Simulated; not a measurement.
# Timings for AlBNH2Cl: LDA, CCSD(T) and more

AlBNH2Cl (SMILES [Cl][Al]1[BH][NH]1) has 6 atoms, and is taken here as neutral and with spin multiplicity 1. A run at the CCSD(T)/def2-TZVPP level (174 basis functions) finished in 29 s, on 2 threads of an Arm Neoverse V1.

Neighbour distances include: Al–Cl 2.09 Å, Al–N 1.80 Å, Al–B 1.99 Å, B–N 1.40 Å. Single points, run with an electronic-structure code. Each one ran with 2 threads of an Arm Neoverse V1.

| Method | Basis | Energy (hartree) | Correlation energy (hartree) | HOMO–LUMO gap (eV) | Dipole (D) | Wall time | Notes |
| --- | --- | --- | --- | --- | --- | --- | --- |
| LDA | def2-TZVPP (174 functions) | −780.29194 | – | 3.44 | – | 1.1 s |  |
| BLYP-D4 | def2-TZVPP (174 functions) | −783.54401 | – | 3.54 | – | 2.0 s |  |
| B97M-V | def2-TZVPP (174 functions) | −783.38512 | – | 4.01 | – | 7.5 s |  |
| r²SCAN-D4 | def2-TZVPP (174 functions) | −783.45728 | – | 4.03 | 1.20 | 4.4 s | also forces |
| BHLYP-D4 | def2-TZVPP (174 functions) | −783.52281 | – | 7.23 | – | 2.5 s |  |
| HSE06-D4 | def2-TZVPP (174 functions) | −783.17938 | – | 4.66 | – | 2.7 s |  |
| PBE0-D4 | def2-TZVPP (174 functions) | −783.19766 | – | 5.42 | – | 2.6 s |  |
| B2PLYP | def2-TZVPP (174 functions) | −783.24730 | – | – | – | 4.0 s | 12 frozen orbitals |
| MP2 | def2-QZVPP (314 functions) | −782.46788 | −0.60479 | – | – | 16 s | 12 frozen orbitals |
| RPA@PBE | def2-TZVPP (174 functions) | −782.72408 | −0.92713 | – | – | 3.8 s | 12 frozen orbitals |
| CCSD(T) | def2-TZVPP (174 functions) | −782.45913 | −0.61925 | – | – | 29 s | 12 frozen orbitals |

With matching settings and hardware, B2PLYP/def2-TZVPP took about 3.8 times as long as LDA/def2-TZVPP, RPA@PBE/def2-TZVPP about 3.6 times and CCSD(T)/def2-TZVPP about 28 times. No ratio to LDA/def2-TZVPP is drawn for r²SCAN-D4/def2-TZVPP or MP2/def2-QZVPP, since the runs differ in settings.

The CCSD(T)/def2-TZVPP run was launched with `dft run in.yaml --threads 2 --pin off --events-out ev --progress --plain --max-ram 4352MiB`.

Each time is the wall time of a single run on a host shared with other jobs, which makes it rough. The times of the program are those of a development build of December 2026. Unless noted, its times include a search for a lower state from other starts. The results hold for the settings shown, and need not be converged.
